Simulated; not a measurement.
SiNH5SF2: results and run times by method

SiNH5SF2 has 10 atoms, and is taken here as neutral and with spin multiplicity 1. A run at the CCSD(T)/def2-TZVPP level (247 basis functions) took 31 s, on 8 threads of an AMD EPYC 9R45 (Zen 5). Every run below took under a minute.

Neighbour distances include: Si–F 1.59 Å, Si–N 1.69 Å, S–H 1.34 to 1.35 Å, Si–H 1.47 Å. No bond of normal length joins SiNH3F2 and H2S, which come within 2.43 Å. The geometry need not be a minimum. Single points, run with an electronic-structure code. Hardware for each run: 8 threads of an AMD EPYC 9R45 (Zen 5).

Method     Basis                       Energy (hartree)  Correlation energy (hartree)  HOMO–LUMO gap (eV)  Wall time  Notes
LDA        def2-TZVPP (247 functions)  −941.16183        –                             –                   0.40 s
PBE-D4     def2-TZVPP (247 functions)  −944.86277        –                             –                   0.55 s
B97M-V     def2-TZVPP (247 functions)  −945.18720        –                             –                   1.6 s
r²SCAN-D4  def2-TZVPP (247 functions)  −945.28041        –                             –                   0.95 s
HF         STO-3G (38 functions)       −931.53257        –                             –                   0.10 s
B3LYP-D4   def2-TZVPP (247 functions)  −945.50068        –                             –                   0.70 s
PBE0-D4    def2-TZVPP (247 functions)  −944.92993        –                             7.64                0.85 s
ωB97M-V    def2-TZVPP (247 functions)  −945.32769        –                             –                   1.8 s
PBE-QIDH   def2-TZVPP (247 functions)  −944.73148        –                             –                   1.4 s      13 frozen orbitals
MP2        def2-QZVPP (461 functions)  −944.17936        −1.11837                      –                   4.6 s      13 frozen orbitals
RPA@PBE    def2-TZVPP (247 functions)  −944.59579        −1.63360                      –                   1.4 s      13 frozen orbitals
CCSD(T)    def2-TZVPP (247 functions)  −944.12822        −1.10116                      –                   31 s       13 frozen orbitals

With matching settings and hardware, PBE-QIDH/def2-TZVPP took about 0.85 times as long as B97M-V/def2-TZVPP, RPA@PBE/def2-TZVPP about 0.82 times and CCSD(T)/def2-TZVPP about 18 times. A ratio under one can come from fewer iterations or a quieter host. No ratio to B97M-V/def2-TZVPP is drawn for B3LYP-D4/def2-TZVPP, PBE0-D4/def2-TZVPP or MP2/def2-QZVPP, because of different settings or a very short run.

The CCSD(T)/def2-TZVPP run was launched with:
    dft run in.yaml --threads 8 --pin off --events-out ev --progress --plain --max-ram 19148MiB

Each time is the wall time of a single run on a shared host, where other jobs can slow it. The times of the program are those of a development build of December 2026. Unless noted, its times include a search for a lower state from other starts. The results hold for the settings shown, and need not be converged.
